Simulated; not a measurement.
# The cost of calculations on GaH3Te

GaH3Te (SMILES [GaH2][TeH]) has 5 atoms, and is taken here as neutral and with spin multiplicity 1. A run at the CCSD(T)/def2-TZVPP level (140 basis functions) needed 30 s, on 2 threads of an Arm Neoverse V2.

Neighbour distances: Ga–Te 2.51 Å, Te–H 1.66 Å, Ga–H 1.56 Å. Single points, run with an electronic-structure code. Settings: def2-TZVPP (140 functions); core potential. Each one ran with 2 threads of an Arm Neoverse V2.
- PBE-D4: 1.6 s; energy −2194.39422 hartree
- r²SCAN-D4: 3.2 s; energy −2194.79064 hartree
- B3LYP-D4: 2.3 s; energy −2194.84843 hartree
- PBE0-D4: 2.1 s; energy −2194.45481 hartree, HOMO–LUMO gap 5.13 eV
- ωB97M-V: 7.0 s; energy −2194.55124 hartree
- CCSD(T) (13 frozen orbitals): 30 s; energy −2192.72562 hartree, correlation energy −0.70823 hartree

With matching settings and hardware, r²SCAN-D4 took about 2.0 times as long as PBE-D4, ωB97M-V about 4.5 times and CCSD(T) about 19 times.

The CCSD(T) run was launched with `dft run in.yaml --threads 2 --pin off --events-out ev --progress --plain --max-ram 4352MiB`.

Each time is the wall time of a single run on a shared host, where other jobs can slow it. The times of the program are those of a development build of December 2026. Unless noted, its times include a search for a lower state from other starts. The results hold for the settings shown, and need not be converged.
